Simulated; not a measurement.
# How long does PBE-QIDH take for Mg3O4?

Mg3O4 has 7 atoms, and is taken here as neutral and with spin multiplicity 1. A run at the PBE-QIDH/def2-TZVPD level (265 basis functions) took 11 s, on 4 threads of an Arm Neoverse V1, building on an earlier run.

Neighbour distances: Mg–Mg 2.86 to 3.17 Å, Mg–O 1.83 to 2.01 Å, O–O 1.54 Å. Single points, computed with an electronic-structure code. Settings: def2-TZVPD (265 functions); no search from other starts. Each run used 4 threads of an Arm Neoverse V1.
- PBE-D4 (started from an earlier run): 3.8 s; energy −900.73685 hartree, HOMO–LUMO gap 2.20 eV
- PBE0-D4: 6.0 s; energy −900.76033 hartree, HOMO–LUMO gap 4.53 eV
- PBE-QIDH (7 frozen orbitals; started from an earlier run): 11 s; energy −900.61976 hartree

No ratio to PBE-D4 is drawn for PBE0-D4 or PBE-QIDH, because of different settings or a start from an earlier run.

The PBE-QIDH run was launched with `dft run in.yaml --threads 4 --pin off --events-out ev --progress --plain --max-ram 4787MiB`.

Each time is the wall time of a single run on a shared host, where other jobs can slow it. The program was a development build of December 2026, and later builds may differ in speed. The results hold for the settings shown, and need not be converged.
